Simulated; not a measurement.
# Timings for C4H4BFSe: r²SCAN, CCSD(T) and more

C4H4BFSe (SMILES Bc1[se]ccc1F) has 11 atoms, and is taken here as neutral and with spin multiplicity 1. A run at the CCSD(T)/def2-SVP level (136 basis functions) finished in 78 s, on 2 threads of an Intel Xeon at 2.5 GHz (Skylake/Cascade Lake). Every run below took under five minutes.

Neighbour distances include: C–Se 1.86 to 1.90 Å, C–F 1.33 Å, C–C 1.37 to 1.42 Å, B–C 1.52 Å. Single points, run with an electronic-structure code. Each run used 2 threads of an Intel Xeon at 2.5 GHz (Skylake/Cascade Lake).

| Method | Basis | Energy (hartree) | Correlation energy (hartree) | Wall time | Notes |
| --- | --- | --- | --- | --- | --- |
| MP2 | def2-TZVPP (290 functions) | −2679.07951 | −1.24653 | 32 s | 15 frozen orbitals |
| CCSD(T) | def2-SVP (136 functions) | −2678.30064 | −1.08874 | 78 s | 15 frozen orbitals |

No ratio is drawn from the two times, since the runs differ in settings.

Another geometry was used too. Neighbour distances include: C–Se 1.84 to 1.89 Å, C–F 1.34 Å, C–C 1.36 to 1.41 Å, B–C 1.52 Å. Single point, computed with an electronic-structure code. Settings: def2-SVP (136 functions); no search from other starts. r²SCAN-D4 took 7.2 s on 2 threads of an Intel Xeon at 2.5 GHz (Skylake/Cascade Lake). Result: energy −2680.38760 hartree, HOMO–LUMO gap 3.55 eV.

The CCSD(T)/def2-SVP run was launched with `dft run input.yaml --threads 2 --pin off --max-ram 5220MiB --events-out events.jsonl --progress --plain --runs-dir runs`.

Each time is the wall time of a single run on a host shared with other jobs, which makes it rough. The times of the program are those of a development build of December 2026. Unless noted, its times include a search for a lower state from other starts. The results hold for the settings shown, and need not be converged.
